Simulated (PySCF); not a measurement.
What KT2 and PBE0 cost for C4H12BOPSi

C4H12BOPSi (SMILES [BH3-][P+]1(C)C([SiH3])=C1OC) has 20 atoms, and is taken here as neutral and with spin multiplicity 1. An NMR calculation at the PBE0/pcSseg-1 level (210 basis functions) finished in 46 s in PySCF, on 1 thread of an Intel Xeon Platinum 8488C (Sapphire Rapids). Every run below took under five minutes.

Neighbour distances include: C–P 1.77 to 1.83 Å, B–P 1.91 Å, Si–C 1.86 Å, C–O 1.31 to 1.42 Å. NMR calculations, run with PySCF 2.14.0 (with in-house routines). Settings: pcSseg-1 (210 functions); density fitting. Each run used 1 thread of an Intel Xeon Platinum 8488C (Sapphire Rapids).

Method  Mean C shielding (ppm)  Mean H shielding (ppm)  HOMO–LUMO gap (eV)  Wall time  Notes
KT2     100.2                   28.46                   4.44                64 s
PBE0    97.3                    28.58                   6.52                46 s       continuum solvent, chloroform

No ratio is drawn from the two times, since the runs differ in settings.

Each time is the wall time of a single run on a host shared with other jobs, which makes it rough. The results hold for the settings shown, and need not be converged.
